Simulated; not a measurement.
BSi3H8Br at 3 levels of theory: results, times and hardware

BSi3H8Br (SMILES B[SiH]([SiH3])[SiH2]Br) has 13 atoms, and is taken here as neutral and with spin multiplicity 1. A run at the CCSD(T)/def2-SVP level (140 basis functions) needed 24 s, on 2 threads of an Intel Xeon Platinum 8259CL (Cascade Lake). Every run below took under a minute.

Neighbour distances include: Si–Br 2.24 Å, Si–Si 2.34 to 2.36 Å, B–Si 1.99 Å, Si–H 1.49 to 1.50 Å. Single points, run with an electronic-structure code. Each run used 2 threads of an Intel Xeon Platinum 8259CL (Cascade Lake).

Method   Basis                       Energy (hartree)  Correlation energy (hartree)  Wall time  Notes
MP2      def2-TZVPP (317 functions)  −3469.35760       −0.74911                      15 s       25 frozen orbitals
CCSD(T)  def2-SVP (140 functions)    −3468.66333       −0.70604                      24 s       25 frozen orbitals

No cost ratio is given, since the runs differ in settings.

Another geometry was used too. Neighbour distances include: Si–Br 2.25 Å, Si–Si 2.34 to 2.35 Å, B–Si 1.94 Å, Si–H 1.46 to 1.49 Å. Single point, computed with an electronic-structure code. Settings: def2-SVP (140 functions); no search from other starts. r²SCAN-D4 took 3.0 s on 2 threads of an Intel Xeon Platinum 8259CL (Cascade Lake). Result: energy −3471.57758 hartree, HOMO–LUMO gap 3.39 eV.

The CCSD(T)/def2-SVP run was launched with:
    dft run input.yaml --threads 2 --pin off --max-ram 5220MiB --events-out events.jsonl --progress --plain --runs-dir runs

Times are wall-clock times, each measured once on a shared host, where other jobs can slow it. The times of the program are those of a development build of December 2026. Unless noted, its times include a search for a lower state from other starts. Results belong to these settings; their convergence is not shown here.
